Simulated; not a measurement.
# The cost of calculations on CHBSi

CHBSi has 4 atoms, and is taken here as neutral and with spin multiplicity 1. A run at the CCSD(T)/def2-QZVPP level (214 basis functions) finished in 36 s, on 1 thread of an Arm Neoverse V1. Every run below took under a minute.

Neighbour distances: Si–C 1.69 Å, B–C 1.37 Å, B–H 1.18 Å. The geometry need not be a minimum. Single points, run with an electronic-structure code.

| Method | Basis | Energy (hartree) | Correlation energy (hartree) | HOMO–LUMO gap (eV) | Dipole (D) | Wall time | Hardware | Notes |
| --- | --- | --- | --- | --- | --- | --- | --- | --- |
| PBE | cc-pVDZ (51 functions) | −352.70088 | – | 3.58 | – | 0.57 s | 1 thread, Arm Neoverse V2 |  |
| r²SCAN | cc-pVDZ (51 functions) | −352.87018 | – | – | – | 1.5 s | 1 thread, Arm Neoverse V2 |  |
| HF | cc-pVDZ (51 functions) | −351.96350 | – | 10.93 | 1.71 | 0.39 s | 1 thread, Arm Neoverse V2 | also forces |
| B3LYP | cc-pVDZ (51 functions) | −352.96492 | – | – | – | 0.75 s | 1 thread, Arm Neoverse V2 |  |
| HSE06 | cc-pVDZ (51 functions) | −352.72204 | – | – | – | 0.87 s | 1 thread, Arm Neoverse V2 |  |
| PBE0 | cc-pVDZ (51 functions) | −352.73205 | – | 5.45 | – | 0.75 s | 1 thread, Arm Neoverse V2 |  |
| B2PLYP | cc-pVDZ (51 functions) | −352.74939 | – | – | – | 1.1 s | 1 thread, Arm Neoverse V2 | 7 frozen orbitals |
| MP2 | cc-pVDZ (51 functions) | −352.24489 | −0.28139 | – | – | 0.75 s | 1 thread, Arm Neoverse V2 | 7 frozen orbitals |
| RPA@PBE | cc-pVDZ (51 functions) | −352.41707 | −0.47540 | – | – | 1.3 s | 1 thread, Arm Neoverse V2 | 7 frozen orbitals |
| MRCISD+Q(8,8) | cc-pVDZ (51 functions) | −352.28252 | – | – | – | 9.0 s | 1 thread, Arm Neoverse V2 | frozen core |
| SC-NEVPT2(8,8) | cc-pVDZ (51 functions) | −352.23424 | – | – | – | 7.5 s | 1 thread, Arm Neoverse V2 | frozen core |
| CCSD(T) | cc-pVDZ (51 functions) | −352.28503 | −0.32153 | – | – | 0.54 s | 1 thread, Arm Neoverse V2 | 7 frozen orbitals |
| CCSD(T) | def2-QZVPP (214 functions) | −352.39637 | −0.39736 | – | – | 36 s | 1 thread, Arm Neoverse V1 | 7 frozen orbitals |
| BCCD(T) | cc-pVDZ (51 functions) | −352.28517 | −0.32167 | – | – | 0.69 s | 1 thread, Arm Neoverse V2 | 7 frozen orbitals |
| CCSDT | STO-3G (20 functions) | −347.99810 | −0.20054 | – | – | 1.1 s | 1 thread, Arm Neoverse V2 | 7 frozen orbitals; unrestricted |
| CCSDT(Q) | cc-pVDZ (51 functions) | −352.28739 | −0.32389 | – | – | 11 s | 1 thread, Arm Neoverse V2 | 7 frozen orbitals |
| CCSDTQ | cc-pVDZ (51 functions) | −352.28726 | −0.32376 | – | – | 30 s | 1 × NVIDIA H100 + 2 threads, AMD EPYC 7R13 (Zen 3) | 7 frozen orbitals |

With matching settings and hardware, RPA@PBE/cc-pVDZ took about 0.87 times as long as r²SCAN/cc-pVDZ, SC-NEVPT2(8,8)/cc-pVDZ about 5.0 times and CCSDT(Q)/cc-pVDZ about 7.3 times. A ratio under one can come from fewer iterations or a quieter host. No ratio to r²SCAN/cc-pVDZ is drawn for some of the others, because of different hardware or settings or a very short run. CCSDTQ/cc-pVDZ lies 2.23 millihartree below CCSD(T)/cc-pVDZ.

Another geometry was used too. Neighbour distances: Si–C 1.68 Å, B–C 1.36 Å, B–H 1.17 Å. Single points, run with an electronic-structure code.

| Method | Basis | Energy (hartree) | Correlation energy (hartree) | HOMO–LUMO gap (eV) | Wall time | Hardware | Notes |
| --- | --- | --- | --- | --- | --- | --- | --- |
| PBE | cc-pVDZ (51 functions) | −352.70189 | – | 3.24 | 0.54 s | 1 thread, Intel Xeon 6975P-C (Granite Rapids) |  |
| BCCD(T) | cc-pVTZ (108 functions) | −352.36772 | −0.37620 | – | 6.5 s | 1 × NVIDIA H100 + 2 threads, AMD EPYC 7R13 (Zen 3) | 7 frozen orbitals |

No cost ratio is given, since the runs differ in hardware and settings.

The CCSD(T)/def2-QZVPP run was launched with `dft run in.yaml --threads 1 --pin off --events-out ev --progress --plain --max-ram 2393MiB`.

Times are wall-clock times, each measured once on a shared host, where other jobs can slow it. Other jobs may have used the GPU too. The times of the program are those of a development build of December 2026. Unless noted, its times include a search for a lower state from other starts. Results belong to these settings; their convergence is not shown here.
